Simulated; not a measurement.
Timings for Ga33N31: PBEsol and HSE06

The system is a supercell of composition Ga33N31 with a charge of −2 per cell. A run at the HSE06 level (64 atoms, 1×1×1 shifted k mesh) finished in 14 s, on one NVIDIA GB200 GPU and 8 threads of an Arm Neoverse V2. Every run below took under a minute.

Cell: 64 atoms, edges of 8.996 Å, angles of 90°, 11.38 Å³ per atom. Single point with forces, populations and analysis of states, run with an electronic-structure code. Settings: plane waves to 420 eV with PAW; a 1×1×1 shifted k mesh; no spin polarisation; symmetry off. HSE06 took 14 s on one NVIDIA GB200 GPU and 8 threads of an Arm Neoverse V2. Result: gap 2.05 eV, largest force 0.109 eV/Å.

Starting cell: 64 atoms, edges of 8.996 Å, angles of 90°, 11.38 Å³ per atom. Its atoms' positions may differ from those above. Relaxation of the atoms, computed with an electronic-structure code. Further output: populations. Settings: plane waves to 420 eV with PAW; a 1×1×1 shifted k mesh; no spin polarisation; symmetry off. PBEsol took 4.6 s on one NVIDIA GB200 GPU and 8 threads of an Arm Neoverse V2. Result: gap 1.13 eV.

The HSE06 run was launched with:
    dft run in.yaml --threads 8 --pin off --max-ram 118750MiB --runs-dir r --events-out ev --progress --plain --backend cuda --devices 0, --max-vram 170GiB

Times are wall-clock times, each measured once on a host shared with other jobs, which makes it rough. Other jobs may have used the GPU too. The program was a development build of December 2026, and later builds may differ in speed. Gaps lie between the cell's highest filled and lowest empty level on the k mesh. The 1×1×1 mesh is coarse, and a denser one would cost more. The results hold for the settings shown, and need not be converged.
